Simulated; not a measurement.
# The cost of calculations on CH3AlBr

CH3AlBr (SMILES [CH2-][AlH][Br]) has 6 atoms, and is taken here with a charge of −1 and with spin multiplicity 1. A run at the CCSD(T)/def2-SVPD level (109 basis functions) needed 8.4 s, on 2 threads of an Arm Neoverse V1. Every run below took under ten seconds.

Neighbour distances: Al–Br 2.39 Å, Al–C 1.82 Å, Al–H 1.61 Å, C–H 1.10 Å. Single points, computed with an electronic-structure code. Each run used 2 threads of an Arm Neoverse V1.

| Method | Basis | Energy (hartree) | Correlation energy (hartree) | HOMO–LUMO gap (eV) | Wall time | Notes |
| --- | --- | --- | --- | --- | --- | --- |
| PBE0 | def2-TZVPD (164 functions) | −2856.12289 | – | 3.54 | 4.2 s | also forces |
| MP2 | def2-TZVPPD (193 functions) | −2854.56764 | −0.54872 | – | 4.2 s | 15 frozen orbitals |
| CCSD(T) | def2-SVPD (109 functions) | −2854.09189 | −0.51174 | – | 8.4 s | 15 frozen orbitals |

No ratio to PBE0/def2-TZVPD is drawn for MP2/def2-TZVPPD or CCSD(T)/def2-SVPD, since the runs differ in settings.

Another geometry was used too. Neighbour distances: Al–Br 2.36 Å, Al–C 1.89 Å, Al–H 1.64 Å, C–H 1.12 Å. Single point, computed with an electronic-structure code. Settings: def2-SVPD (109 functions); no search from other starts. r²SCAN-D4 took 2.1 s on 2 threads of an Arm Neoverse V1. Result: energy −2856.06114 hartree.

The CCSD(T)/def2-SVPD run was launched with `dft run input.yaml --threads 2 --pin off --max-ram 4350MiB --events-out events.jsonl --progress --plain --runs-dir runs`.

Each time is the wall time of a single run on a shared host, where other jobs can slow it. The program was a development build of December 2026, and later builds may differ in speed. Unless noted, its times include a search for a lower state from other starts. Results belong to these settings; their convergence is not shown here.
